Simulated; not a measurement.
C6H7Cl3OTi: results and run times by method

C6H7Cl3OTi has 18 atoms, and is taken here as neutral and with spin multiplicity 3, which need not be its ground state. A run at the PBE0-D4/def2-TZVP level (415 basis functions) took 2.1 min, on 4 threads of an Arm Neoverse V2. Every run below took under five minutes.

Neighbour distances include: Ti–Cl 2.22 Å, Ti–C 2.34 to 2.36 Å, C–O 1.41 Å, C–C 1.41 to 1.50 Å. Single points, run with an electronic-structure code. Settings: def2-TZVP (415 functions); unrestricted; no search from other starts. Each one ran with 4 threads of an Arm Neoverse V2.

Method     Energy (hartree)  Wall time  Notes
PBE-D4     −2537.29269       58 s       started from an earlier run
r²SCAN-D4  −2538.15527       2.1 min    started from an earlier run
PBE0-D4    −2537.43103       2.1 min

No ratio to PBE-D4 is drawn for r²SCAN-D4 or PBE0-D4, because of different settings or a start from an earlier run.

The PBE0-D4 run was launched with:
    dft run in.yaml --threads 4 --pin off --events-out ev --progress --plain --max-ram 6963MiB

Times are wall-clock times, each measured once on a host shared with other jobs, which makes it rough. The times of the program are those of a development build of December 2026. The results hold for the settings shown, and need not be converged.
